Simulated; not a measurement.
# How long does PBE0 take for Al10As9H26?

Al10As9H26 has 45 atoms, and is taken here with a charge of −1 and with spin multiplicity 3, which need not be its ground state. A run at the PBE0-D4/def2-TZVP level (958 basis functions) finished in 48 s, on one NVIDIA H100 GPU and 4 threads of an AMD EPYC 7R13 (Zen 3). Every run below took under a minute.

Neighbour distances: Al–As 2.45 to 2.57 Å, As–H 1.52 to 1.53 Å, Al–H 1.60 to 1.61 Å. Single points, computed with an electronic-structure code. Settings: def2-TZVP (958 functions); unrestricted; no search from other starts; density fitting. Hardware for each run: one NVIDIA H100 GPU and 4 threads of an AMD EPYC 7R13 (Zen 3).
- PBE-D4 (started from an earlier run): 19 s; energy −22559.04433 hartree
- PBE0-D4: 48 s; energy −22559.88302 hartree

No ratio is drawn from the two times, since the runs differ in settings. The highest filled level lies above zero in at least one run, where the extra charge is then held only by the finite basis.

The PBE0-D4 run was launched with `dft run in.yaml --threads 4 --pin off --events-out ev --progress --plain --max-ram 46080MiB --backend cuda --devices 0, --max-vram 37GiB`.

Times are wall-clock times, each measured once on a host shared with other jobs, which makes it rough. Other jobs may have used the GPU too. The times of the program are those of a development build of December 2026. Results belong to these settings; their convergence is not shown here.
